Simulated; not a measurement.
# How long does CCSD(T) take for W2H2?

W2H2 has 4 atoms, and is taken here with a charge of +1 and with spin multiplicity 2. A run at the CCSD(T)/def2-TZVPP level (140 basis functions) took 53 s, on 4 threads of an Intel Xeon Platinum 8488C (Sapphire Rapids), building on an earlier run. Every run below took under a minute.

Neighbour distances: W–W 2.14 Å, W–H 1.70 Å. Single points, computed with an electronic-structure code. Settings: unrestricted; no search from other starts; core potential; started from an earlier run. Hardware for each run: 4 threads of an Intel Xeon Platinum 8488C (Sapphire Rapids).

| Method | Basis | Energy (hartree) | Correlation energy (hartree) | Wall time | Notes |
| --- | --- | --- | --- | --- | --- |
| BLYP-D4 | def2-TZVP (92 functions) | −134.96832 | – | 2.2 s |  |
| PBE-D4 | def2-TZVP (92 functions) | −135.06193 | – | 1.1 s |  |
| r²SCAN-D4 | def2-TZVP (92 functions) | −135.03372 | – | 6.5 s | also forces |
| CAM-B3LYP-D4 | def2-TZVP (92 functions) | −134.82538 | – | 2.5 s |  |
| r²SCANh-D4 | def2-TZVP (92 functions) | −134.98055 | – | 3.8 s |  |
| ωB97M-V | def2-TZVP (92 functions) | −134.73414 | – | 9.5 s |  |
| B2PLYP | def2-TZVP (92 functions) | −134.67468 | – | 2.1 s | no frozen orbitals |
| MP2 | def2-TZVP (92 functions) | −134.20205 | −0.65241 | 0.60 s | no frozen orbitals |
| RPA@PBE | def2-TZVP (92 functions) | −134.51673 | −1.10287 | 1.6 s | no frozen orbitals |
| CCSD(T) | def2-TZVPP (140 functions) | −134.44134 | −0.88608 | 53 s | no frozen orbitals |

No ratio to PBE-D4/def2-TZVP is drawn for the higher levels, because of different settings or a start from an earlier run. ⟨S²⟩ of the unrestricted determinant reaches 2.80, against 0.75 for a pure spin state. The T1 diagnostic reaches 0.091, so coupled cluster is less dependable here than usual.

The CCSD(T)/def2-TZVPP run was launched with `dft run in.yaml --threads 4 --pin off --events-out ev --progress --plain --max-ram 3916MiB`.

Times are wall-clock times, each measured once on a host shared with other jobs, which makes it rough. The program was a development build of December 2026, and later builds may differ in speed. Results belong to these settings; their convergence is not shown here.
